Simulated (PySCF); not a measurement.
# Timings for C4H10Si: PBE, B3LYP and more

C4H10Si (SMILES C=C[SiH2]CC) has 15 atoms, and is taken here as neutral and with spin multiplicity 1. An NMR calculation at the B3LYP/pcSseg-1 level (142 basis functions) took 12 s in PySCF, on 1 thread of an Arm Neoverse V1.

Neighbour distances: Si–C 1.87 to 1.89 Å, C–C 1.34 to 1.53 Å, Si–H 1.50 Å, C–H 1.10 Å. NMR calculations, computed with PySCF 2.14.0 (with in-house routines). Settings: pcSseg-1 (142 functions); density fitting. Hardware for each run: 1 thread of an Arm Neoverse V1.
- B97-D: 21 s; mean C shielding 107.6 ppm, mean H shielding 28.23 ppm, HOMO–LUMO gap 5.43 eV
- PBE: 18 s; mean C shielding 106.3 ppm, mean H shielding 27.95 ppm, HOMO–LUMO gap 5.39 eV
- B3LYP: 12 s; mean C shielding 104.7 ppm, mean H shielding 28.22 ppm, HOMO–LUMO gap 7.09 eV
- BHandHLYP: 17 s; mean C shielding 109.3 ppm, mean H shielding 28.32 ppm, HOMO–LUMO gap 9.63 eV
- PBE0: 12 s; mean C shielding 110.2 ppm, mean H shielding 28.05 ppm, HOMO–LUMO gap 7.53 eV

At the same numerical settings on the same kind of machine, PBE0 took about 0.63 times as long as PBE. A ratio under one can come from fewer iterations or a quieter host.

Times are wall-clock times, each measured once on a shared host, where other jobs can slow it. Results belong to these settings; their convergence is not shown here.
